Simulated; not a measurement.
# Hf15BiHO32: results and run times by method

The system is a supercell of composition Hf15BiHO32 with a charge of +1 per cell. A run at the HSE06 level (49 atoms, 1×1×1 shifted k mesh) finished in 58 s, on one NVIDIA H100 GPU and 4 threads of an AMD EPYC 7R13 (Zen 3). Every run below took under a minute.

Cell: 49 atoms, edges of 10.192, 10.353 and 5.271 Å, angles of 90°, 99.6° and 90°, 11.19 Å³ per atom. Single points with forces, populations and analysis of states, computed with an electronic-structure code. Settings: a 1×1×1 shifted k mesh; spin-polarised; symmetry off. Hardware for each run: one NVIDIA H100 GPU and 4 threads of an AMD EPYC 7R13 (Zen 3).
- r²SCAN (plane waves to 500 eV with PAW): 12 s; gap 0.50 eV, largest force 0.705 eV/Å, net moment 1.00 μB
- HSE06 (plane waves to 420 eV with PAW): 58 s; gap 1.25 eV, largest force 0.847 eV/Å, net moment 1.00 μB

No cost ratio is given, since the runs differ in settings. At one k point in this cell, the results of HSE06 may be off. The forces show that the atoms are well away from equilibrium.

The HSE06 run was launched with `dft run in.yaml --threads 4 --pin off --max-ram 42750MiB --runs-dir r --events-out ev --progress --plain --backend cuda --devices 0, --max-vram 37GiB`.

Each time is the wall time of a single run on a shared host, where other jobs can slow it. Other jobs may have used the GPU too. The times of the program are those of a development build of December 2026. With spin, its times can include a search for a lower state. Gaps lie between the cell's highest filled and lowest empty level on the k mesh. The 1×1×1 mesh is coarse, and a denser one would cost more. Results belong to these settings; their convergence is not shown here.
